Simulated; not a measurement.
# How long does HSE06 take for K2MgCl4?

The system is a crystal of composition K2MgCl4. A run at the HSE06 level (7 atoms, 4×4×4 k mesh) finished in 2.2 min, on 4 threads of an Arm Neoverse V1. Every run below took under five minutes.

Cell: 7 atoms, space group I4/mmm, edges of 8.549 Å, angles of 146.4°, 146.4° and 48.2°, 27.17 Å³ per atom. Single points with forces, stress and bands on a path, computed with an electronic-structure code. Settings: no spin polarisation. Each run used 4 threads of an Arm Neoverse V1.
- PBE (plane waves to 420 eV with PAW; 8×8×8 mesh): 8.5 s; gap 4.92 eV, pressure 1.0 GPa, largest force 0.050 eV/Å
- r²SCAN (plane waves to 500 eV with PAW; 8×8×8 mesh; also fields on a grid): 18 s; gap 5.69 eV, pressure 0.0 GPa, largest force 0.002 eV/Å
- HSE06 (plane waves to 420 eV with PAW; 4×4×4 mesh): 2.2 min; gap 6.27 eV, pressure 0.4 GPa, largest force 0.033 eV/Å
- PBE0 (plane waves to 420 eV with PAW; 4×4×4 mesh): 2.3 min; gap 7.01 eV, pressure 0.4 GPa, largest force 0.035 eV/Å

No ratio to PBE is drawn for r²SCAN, HSE06 or PBE0, since the runs differ in settings.

Starting cell: 7 atoms, space group I4/mmm, edges of 8.479 Å, angles of 146.3°, 146.3° and 48.5°, 26.74 Å³ per atom. Relaxation of cell and atoms, computed with an electronic-structure code. Settings: plane waves to 500 eV with PAW; a 6×6×6 k mesh; no spin polarisation. r²SCAN+rVV10 took 40 s on 4 threads of an AMD EPYC 7R43 (Zen 3). Result: relaxed volume 26.55 Å³/atom, gap 5.69 eV.

The HSE06 run was launched with `dft run input.yaml --threads 4 --pin off --max-ram 5529MiB --backend cpu --events-out ev --progress --plain --runs-dir out`.

Times are wall-clock times, each measured once on a host shared with other jobs, which makes it rough. The times of the program are those of a development build of December 2026. Gaps are read on the k mesh, which can miss the band edges. Results belong to these settings; their convergence is not shown here.
